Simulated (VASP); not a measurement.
# How long does HSE06 take for SiO2?

The system is a periodic cell of composition SiO2. A run at the HSE06 level (72 atoms, 1×1×1 k mesh) needed 22 min in VASP, with 4 MPI ranks on an Intel Xeon Platinum 8375C (Ice Lake).

Cell: 72 atoms, space group P1, edges of 10.127, 10.127 and 15.190 Å, angles of 121.4°, 121.4° and 87.6°, 14.96 Å³ per atom. Single points with forces and stress, run with VASP 6.6.1. Settings: a 1×1×1 k mesh; no spin polarisation.

| Method | Basis | Gap (eV) | Pressure (GPa) | Largest force (eV/Å) | Wall time | Hardware | Notes |
| --- | --- | --- | --- | --- | --- | --- | --- |
| PBE | PAW (O, Si), 600 eV | 5.02 | 6.1 | 12.458 | 15 min | 1 MPI rank, Intel Xeon Platinum 8488C (Sapphire Rapids) |  |
| HSE06 | PAW (O, Si), 520 eV | 6.79 | 1.6 | 12.326 | 22 min | 4 MPI ranks, Intel Xeon Platinum 8375C (Ice Lake) | PRECFOCK = Fast; also fields on a grid |

No cost ratio is given, since the runs differ in hardware and settings. The forces show that the atoms are well away from equilibrium. The time of HSE06 includes a first step with PBE, which took 4.2 min.

Each step of the HSE06 run was launched with `mpirun -np 4 vasp_gam > vasp.out`.

Times are wall-clock times, each measured once on a shared host, where other jobs can slow it. Gaps are read on the k mesh, which can miss the band edges. The 1×1×1 mesh is coarse, and a denser one would cost more. The results hold for the settings shown, and need not be converged.
